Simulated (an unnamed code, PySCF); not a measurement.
# How long does PBE0 take for C5H9FO2?

C5H9FO2 (SMILES CC1(F)COCOC1) has 17 atoms, and is taken here as neutral and with spin multiplicity 1. An NMR calculation at the PBE0/pcSseg-1 level (181 basis functions) finished in 31 s in PySCF, on 1 thread of an Intel Xeon Platinum 8488C (Sapphire Rapids).

Neighbour distances: C–F 1.39 Å, C–O 1.39 to 1.41 Å, C–C 1.52 to 1.54 Å, C–H 1.09 to 1.11 Å. NMR calculations with field gradients, computed with PySCF 2.14.0 (with in-house routines). Settings: pcSseg-1 (181 functions); density fitting. Each run used 1 thread of an Intel Xeon Platinum 8488C (Sapphire Rapids).

| Method | Mean C shielding (ppm) | Mean H shielding (ppm) | HOMO–LUMO gap (eV) | Wall time |
| --- | --- | --- | --- | --- |
| LDA | 105.9 | 27.92 | 6.36 | 29 s |
| PBE0 | 114.7 | 28.53 | 8.86 | 31 s |

No cost ratio is given, since the runs differ in settings.

Another geometry was used too. Neighbour distances: C–F 1.39 Å, C–O 1.39 to 1.41 Å, C–C 1.52 to 1.54 Å, C–H 1.09 to 1.10 Å. Single point, computed with the unnamed code. Settings: def2-SVP (157 functions); no search from other starts. r²SCAN-D4 result: energy −445.64748 hartree.

The r²SCAN-D4/def2-SVP run was launched with `dft run input.yaml --threads 4 --pin off --max-ram 7830MiB --events-out events.jsonl --progress --plain --runs-dir runs`.

Times are wall-clock times, each measured once on a shared host, where other jobs can slow it. The results hold for the settings shown, and need not be converged.
